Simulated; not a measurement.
# The cost of calculations on KAl31P32

The system is a supercell of composition KAl31P32. A run at the HSE06 level (64 atoms, 1×1×1 shifted k mesh) finished in 34 s, on one NVIDIA H100 GPU and 2 threads of an AMD EPYC 7R13 (Zen 3). Every run below took under a minute.

Cell: 64 atoms, edges of 10.940 Å, angles of 90°, 20.46 Å³ per atom. Single point with forces, populations and analysis of states, run with an electronic-structure code. Settings: plane waves to 420 eV with PAW; a 1×1×1 shifted k mesh; no spin polarisation; symmetry off. HSE06 took 34 s on one NVIDIA H100 GPU and 2 threads of an AMD EPYC 7R13 (Zen 3). Result: largest force 0.230 eV/Å.

At one k point in this cell, the results of HSE06 may be off.

Starting cell: 64 atoms, edges of 10.940 Å, angles of 90°, 20.46 Å³ per atom. Its atoms' positions may differ from those above. Relaxation of the atoms, run with an electronic-structure code. Further output: populations. Settings: plane waves to 420 eV with PAW; a 1×1×1 shifted k mesh; no spin polarisation; symmetry off. PBEsol took 18 s on one NVIDIA H100 GPU and 2 threads of an AMD EPYC 7R13 (Zen 3). Result: gap 0.40 eV.

The HSE06 run was launched with `dft run in.yaml --threads 2 --pin off --max-ram 20900MiB --runs-dir r --events-out ev --progress --plain --backend cuda --devices 0, --max-vram 18GiB`.

Each time is the wall time of a single run on a host shared with other jobs, which makes it rough. Other jobs may have used the GPU too. The times of the program are those of a development build of December 2026. Gaps lie between the cell's highest filled and lowest empty level on the k mesh. Results belong to these settings; their convergence is not shown here.
